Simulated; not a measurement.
# What PBEsol and HSE06 cost for Li63HfO32

The system is a supercell of composition Li63HfO32 with a charge of −1 per cell. A run at the HSE06 level (96 atoms, 1×1×1 shifted k mesh) took 4.4 min, on 7 threads of an Arm Neoverse V2. Every run below took under five minutes.

Starting cell: 96 atoms, edges of 9.160 Å, angles of 90°, 8.01 Å³ per atom. Relaxation of the atoms, run with an electronic-structure code. Further output: populations. Settings: plane waves to 420 eV with PAW; a 1×1×1 shifted k mesh; no spin polarisation; symmetry off. PBEsol took 2.1 min on 7 threads of an Arm Neoverse V2. Result: gap 0.51 eV.

Cell: 96 atoms, edges of 9.160 Å, angles of 90°, 8.01 Å³ per atom. Its atoms' positions may differ from those above. Single point with forces, populations and analysis of states, run with an electronic-structure code. Settings: plane waves to 420 eV with PAW; a 1×1×1 shifted k mesh; no spin polarisation; symmetry off. HSE06 took 4.4 min on 7 threads of an Arm Neoverse V2. Result: gap 1.27 eV, largest force 0.412 eV/Å.

The HSE06 run was launched with `dft run in.yaml --threads 7 --pin off --max-ram 13300MiB --runs-dir r --events-out ev --progress --plain`.

Each time is the wall time of a single run on a host shared with other jobs, which makes it rough. The times of the program are those of a development build of December 2026. Gaps lie between the cell's highest filled and lowest empty level on the k mesh. Results belong to these settings; their convergence is not shown here.
